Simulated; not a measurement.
# Hf3P2 at 2 levels of theory: results, times and hardware

The system is a crystal of composition Hf3P2. A relaxation of cell and atoms at the r²SCAN level (20 atoms, 4×10×4 k mesh) took 11 min, on 4 threads of an Arm Neoverse V2.

Starting cell: 20 atoms, space group Pnma, edges of 10.155, 3.577 and 9.807 Å, angles of 90°, 17.81 Å³ per atom. Relaxation of cell and atoms, run with an electronic-structure code. Settings: plane waves to 500 eV with PAW; a 4×10×4 k mesh; no spin polarisation. r²SCAN took 11 min on 4 threads of an Arm Neoverse V2. Result: relaxed volume 17.90 Å³/atom, no gap.

The cell is the same as at the start above. Single point with forces and stress, computed with an electronic-structure code. Settings: plane waves to 420 eV with PAW; a 2×6×2 k mesh; no spin polarisation. PBE took 21 s on 4 threads of an Arm Neoverse V2. Result: no gap, pressure 2.3 GPa, largest force 0.083 eV/Å.

The r²SCAN run was launched with `dft run input.yaml --threads 4 --pin off --max-ram 8192MiB --backend cpu --events-out ev --progress --plain --runs-dir out`.

Times are wall-clock times, each measured once on a shared host, where other jobs can slow it. The times of the program are those of a development build of December 2026. Results belong to these settings; their convergence is not shown here.
